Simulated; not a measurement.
# What PBEsol and HSE06 cost for TiZn95O96

The system is a supercell of composition TiZn95O96 with a charge of +2 per cell. A run at the HSE06 level (192 atoms, 1×1×1 shifted k mesh) finished in 7.5 min, on one NVIDIA GB300 GPU and 8 threads of an Arm Neoverse V2. Every run below took under ten minutes.

Cell: 192 atoms, edges of 12.920, 16.783 and 10.429 Å, angles of 90°, 11.78 Å³ per atom. Single point with forces, populations and analysis of states, run with an electronic-structure code. Settings: plane waves to 420 eV with PAW; a 1×1×1 shifted k mesh; no spin polarisation; symmetry off. HSE06 took 7.5 min on one NVIDIA GB300 GPU and 8 threads of an Arm Neoverse V2. Result: gap 3.12 eV, largest force 0.447 eV/Å.

Starting cell: 192 atoms, edges of 12.920, 16.783 and 10.429 Å, angles of 90°, 11.78 Å³ per atom. Its atoms' positions may differ from those above. Relaxation of the atoms, computed with an electronic-structure code. Further output: populations. Settings: plane waves to 420 eV with PAW; a 1×1×1 shifted k mesh; no spin polarisation; symmetry off. PBEsol took 33 s on one NVIDIA GB300 GPU and 8 threads of an Arm Neoverse V2. Result: gap 1.45 eV.

The HSE06 run was launched with `dft run in.yaml --threads 8 --pin off --max-ram 118750MiB --runs-dir r --events-out ev --progress --plain --backend cuda --devices 0,`.

Each time is the wall time of a single run on a host shared with other jobs, which makes it rough. Other jobs may have used the GPU too. The times of the program are those of a development build of December 2026. Gaps lie between the cell's highest filled and lowest empty level on the k mesh. The results hold for the settings shown, and need not be converged.
